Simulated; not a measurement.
# Si7O15Cl at 3 levels of theory: results, times and hardware

The system is a supercell of composition Si7O15Cl with a charge of −1 per cell. A run at the HSE06 level (23 atoms, 1×1×1 shifted k mesh) took 74 s, on 8 threads of an Arm Neoverse V2, building on an earlier run. Every run below took under five minutes.

Cell: 23 atoms, edges of 8.726, 8.726 and 7.186 Å, angles of 65.7°, 65.7° and 48.6°, 15.93 Å³ per atom. Single points with forces, computed with an electronic-structure code. Settings: a 1×1×1 shifted k mesh; spin-polarised; total moment held. Each run used 8 threads of an Arm Neoverse V2.
- PBE (plane waves to 550 eV with PAW (an earlier set)): 5.8 s; gap 0.21 eV, largest force 0.024 eV/Å, net moment 2.00 μB
- r²SCAN (plane waves to 500 eV with PAW (an earlier set)): 9.0 s; gap 0.28 eV, largest force 0.929 eV/Å, net moment 2.00 μB
- HSE06 (plane waves to 420 eV with PAW (an earlier set); started from an earlier run; also populations, field gradients and analysis of states): 74 s; gap 0.84 eV, largest force 1.788 eV/Å, net moment 2.00 μB

No ratio to PBE is drawn for r²SCAN or HSE06, since the runs differ in settings. At one k point in this cell, the results of HSE06 may be off.

The HSE06 run was launched with `dft run input.yaml --threads 8 --pin off --max-ram 19783MiB --backend cpu --events-out ev --progress --plain --runs-dir out`.

Times are wall-clock times, each measured once on a shared host, where other jobs can slow it. The program was a development build of December 2026, and later builds may differ in speed. With spin, its times can include a search for a lower state. Gaps lie between the cell's highest filled and lowest empty level on the k mesh. The 1×1×1 mesh is coarse, and a denser one would cost more. The results hold for the settings shown, and need not be converged.
